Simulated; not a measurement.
# What PBE and HSE06 cost for ScAl35N36

The system is a supercell of composition ScAl35N36 with a charge of −1 per cell. A run at the HSE06 level (72 atoms, 1×1×1 shifted k mesh) needed 2.6 min, on 8 threads of an Intel Xeon Platinum 8488C (Sapphire Rapids), building on an earlier run.

Cell: 72 atoms, edges of 9.389, 9.389 and 10.035 Å, angles of 90°, 90° and 120°, 10.64 Å³ per atom. Single points with forces, run with an electronic-structure code. Settings: spin-polarised; total moment held. Each run used 8 threads of an Intel Xeon Platinum 8488C (Sapphire Rapids).

| Method | Basis | k mesh | Gap (eV) | Largest force (eV/Å) | Net moment (μB) | Wall time | Notes |
| --- | --- | --- | --- | --- | --- | --- | --- |
| PBE | PAW (an earlier set), 420 eV | 2×2×2 shifted | 0.54 | 0.079 | 1.00 | 45 s | started from an earlier run; also populations, field gradients and analysis of states |
| r²SCAN | PAW (an earlier set), 500 eV | 1×1×1 shifted | 1.10 | 0.277 | 1.00 | 42 s |  |
| HSE06 | PAW (an earlier set), 420 eV | 1×1×1 shifted | 1.63 | 0.233 | 1.00 | 2.6 min | started from an earlier run; also populations, field gradients and analysis of states |

No ratio to PBE is drawn for r²SCAN or HSE06, since the runs differ in settings.

The HSE06 run was launched with `dft run input.yaml --threads 8 --pin off --max-ram 19783MiB --backend cpu --events-out ev --progress --plain --runs-dir out`.

Each time is the wall time of a single run on a host shared with other jobs, which makes it rough. The times of the program are those of a development build of December 2026. With spin, its times can include a search for a lower state. Gaps lie between the cell's highest filled and lowest empty level on the k mesh. The 1×1×1 mesh is coarse, and a denser one would cost more. Results belong to these settings; their convergence is not shown here.
